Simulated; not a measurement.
The cost of calculations on YN2

YN2 has 3 atoms, and is taken here as neutral and with spin multiplicity 6, which need not be its ground state. A run at the CCSDT(Q)/def2-SVP level (59 basis functions) finished in 30 s, on one NVIDIA H100 GPU and 2 threads of an AMD EPYC 7R13 (Zen 3).

Neighbour distances: Y–N 1.96 Å. Single points, run with an electronic-structure code. Settings: def2-SVP (59 functions); core potential.

Method    Energy (hartree)  Correlation energy (hartree)  Wall time  Hardware                                            Notes
BLYP      −147.40114        –                             25 s       1 thread, AMD EPYC 7R13 (Zen 3)                     unrestricted
PBE       −147.32770        –                             24 s       1 thread, AMD EPYC 7R13 (Zen 3)                     unrestricted
r²SCAN    −147.40365        –                             76 s       1 thread, AMD EPYC 7R13 (Zen 3)                     unrestricted
HF        −146.50738        –                             5.5 s      1 thread, AMD EPYC 7R13 (Zen 3)                     unrestricted
B3LYP     −147.45298        –                             9.5 s      1 thread, AMD EPYC 7R13 (Zen 3)                     unrestricted
PBE0      −147.30537        –                             27 s       1 thread, AMD EPYC 7R13 (Zen 3)                     unrestricted
ωB97M-V   −147.32465        –                             74 s       1 thread, AMD EPYC 7R13 (Zen 3)                     unrestricted
B2PLYP    −147.19040        –                             43 s       1 thread, AMD EPYC 7R13 (Zen 3)                     6 frozen orbitals; unrestricted
RPA@PBE   −146.94187        −0.55897                      24 s       1 thread, AMD EPYC 7R13 (Zen 3)                     6 frozen orbitals; unrestricted
CCSD(T)   −146.78163        −0.28519                      60 s       1 thread, AMD EPYC 7R13 (Zen 3)                     6 frozen orbitals; restricted open-shell
CCSDT(Q)  −146.78346        −0.28702                      30 s       1 × NVIDIA H100 + 2 threads, AMD EPYC 7R13 (Zen 3)  6 frozen orbitals; restricted open-shell

No ratio to PBE is drawn for the higher levels, because of different hardware or settings or searches for a lower state. CCSDT(Q) lies 1.83 millihartree below CCSD(T).

The CCSDT(Q) run was launched with:
    dft run in.yaml --threads 2 --pin off --events-out ev --progress --plain --max-ram 24576MiB --backend cuda --devices 0, --max-vram 18GiB

Each time is the wall time of a single run on a shared host, where other jobs can slow it. Other jobs may have used the GPU too. The times of the program are those of a development build of December 2026. Unless noted, its times include a search for a lower state from other starts. The results hold for the settings shown, and need not be converged.
